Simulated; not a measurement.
# Timings for C2H3AlGe: HF and r²SCAN

C2H3AlGe (SMILES [CH]1=[CH][Ge][AlH]1) has 7 atoms, and is taken here as neutral and with spin multiplicity 3, which need not be its ground state. A run at the r²SCAN-D4/def2-SVP level (93 basis functions) finished in 3.6 s, on 2 threads of an Arm Neoverse V2. Every run below took under ten seconds.

Neighbour distances include: Al–Ge 2.45 Å, Ge–C 1.99 Å, Al–C 1.98 Å, C–C 1.36 Å. Single points, run with an electronic-structure code. Settings: unrestricted. Each one ran with 2 threads of an Arm Neoverse V2.

| Method | Basis | Energy (hartree) | Wall time | Notes |
| --- | --- | --- | --- | --- |
| r²SCAN-D4 | def2-SVP (93 functions) | −2396.87060 | 3.6 s | no search from other starts |
| HF | STO-3G (40 functions) | −2367.20238 | 0.28 s |  |

No ratio is drawn from the two times, since the runs differ in settings. ⟨S²⟩ of the unrestricted determinant reaches 2.35, against 2.00 for a pure spin state.

The r²SCAN-D4/def2-SVP run was launched with `dft run input.yaml --threads 2 --pin off --max-ram 4350MiB --events-out events.jsonl --progress --plain --runs-dir runs`.

Each time is the wall time of a single run on a shared host, where other jobs can slow it. The times of the program are those of a development build of December 2026. Unless noted, its times include a search for a lower state from other starts. Results belong to these settings; their convergence is not shown here.
